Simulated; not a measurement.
# What r²SCAN and CCSD(T) cost for C4H3B

C4H3B (SMILES C#CBC#C) has 8 atoms, and is taken here as neutral and with spin multiplicity 1. A run at the CCSD(T)/def2-SVP level (85 basis functions) needed 14 s, on 1 thread of an Intel Xeon at 2.5 GHz (Skylake/Cascade Lake). Every run below took under a minute.

Neighbour distances: C–C 1.23 Å, B–C 1.52 Å, C–H 1.08 Å, B–H 1.22 Å. Single points, computed with an electronic-structure code. Each one ran with 1 thread of an Intel Xeon at 2.5 GHz (Skylake/Cascade Lake).

| Method | Basis | Energy (hartree) | Correlation energy (hartree) | HOMO–LUMO gap (eV) | Dipole (D) | Wall time | Notes |
| --- | --- | --- | --- | --- | --- | --- | --- |
| PBE0 | def2-TZVPD (212 functions) | −178.77173 | – | 5.41 | 0.94 | 18 s | also forces |
| MP2 | def2-TZVPP (197 functions) | −178.53670 | −0.69095 | – | – | 14 s | 5 frozen orbitals |
| CCSD(T) | def2-SVP (85 functions) | −178.28072 | −0.63440 | – | – | 14 s | 5 frozen orbitals |

No ratio to PBE0/def2-TZVPD is drawn for MP2/def2-TZVPP or CCSD(T)/def2-SVP, since the runs differ in settings.

Another geometry was used too. Neighbour distances: C–C 1.21 Å, B–C 1.50 Å, C–H 1.05 Å, B–H 1.17 Å. Single point, run with an electronic-structure code. Settings: def2-SVP (85 functions); no search from other starts. r²SCAN-D4 took 2.6 s on 1 thread of an Intel Xeon at 2.5 GHz (Skylake/Cascade Lake). Result: energy −178.68942 hartree.

The CCSD(T)/def2-SVP run was launched with `dft run input.yaml --threads 1 --pin off --max-ram 2610MiB --events-out events.jsonl --progress --plain --runs-dir runs`.

Each time is the wall time of a single run on a shared host, where other jobs can slow it. The times of the program are those of a development build of December 2026. Unless noted, its times include a search for a lower state from other starts. The results hold for the settings shown, and need not be converged.
